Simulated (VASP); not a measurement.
Ca3NF: results and run times by method

The system is a crystal of composition Ca3NF. A run at the r²SCAN level (5 atoms, 7×7×7 k mesh) finished in 7.4 min in VASP, with 1 MPI rank on an Intel Xeon Platinum 8481C (Sapphire Rapids).

Cell: 5 atoms, space group Pm-3m, edges of 4.638 Å, angles of 90°, 19.95 Å³ per atom. Single points, run with VASP 6.6.1. Settings: no spin polarisation.

Method  Basis                      k mesh  Gap (eV)  Pressure (GPa)  Wall time  Hardware
PBEsol  PAW (Ca_sv, F, N), 600 eV  4×4×4   none      5.8             35 s       1 MPI rank, Intel Xeon
r²SCAN  PAW (Ca_sv, F, N), 660 eV  7×7×7   none      7.6             7.4 min    1 MPI rank, Intel Xeon Platinum 8481C (Sapphire Rapids)

No ratio is drawn from the two times, since the runs differ in hardware and settings. The time of r²SCAN includes a first step with PBE, which took 2.0 min.

Each step of the r²SCAN run was launched with:
    mpirun -np 1 vasp_std > vasp.out

Times are wall-clock times, each measured once on a shared host, where other jobs can slow it. Results belong to these settings; their convergence is not shown here.
